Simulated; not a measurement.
# Timings for NaSiH2F: HF and r²SCAN

NaSiH2F (SMILES F[SiH+][NaH-]) has 5 atoms, and is taken here as neutral and with spin multiplicity 1. A run at the r²SCAN-D4/def2-SVP level (57 basis functions) needed 0.86 s, on 2 threads of an Arm Neoverse V2.

Neighbour distances: Na–Si 2.90 Å, Si–F 1.64 Å, Si–H 1.47 Å, Na–H 1.59 Å. Single points, run with an electronic-structure code. Each run used 2 threads of an Arm Neoverse V2.

| Method | Basis | Energy (hartree) | Wall time | Notes |
| --- | --- | --- | --- | --- |
| r²SCAN-D4 | def2-SVP (57 functions) | −552.44057 | 0.86 s | no search from other starts |
| HF | STO-3G (25 functions) | −544.50470 | 0.06 s |  |

No cost ratio is given, since the runs differ in settings.

The r²SCAN-D4/def2-SVP run was launched with `dft run input.yaml --threads 2 --pin off --max-ram 4350MiB --events-out events.jsonl --progress --plain --runs-dir runs`.

Times are wall-clock times, each measured once on a host shared with other jobs, which makes it rough. The times of the program are those of a development build of December 2026. Unless noted, its times include a search for a lower state from other starts. The results hold for the settings shown, and need not be converged.
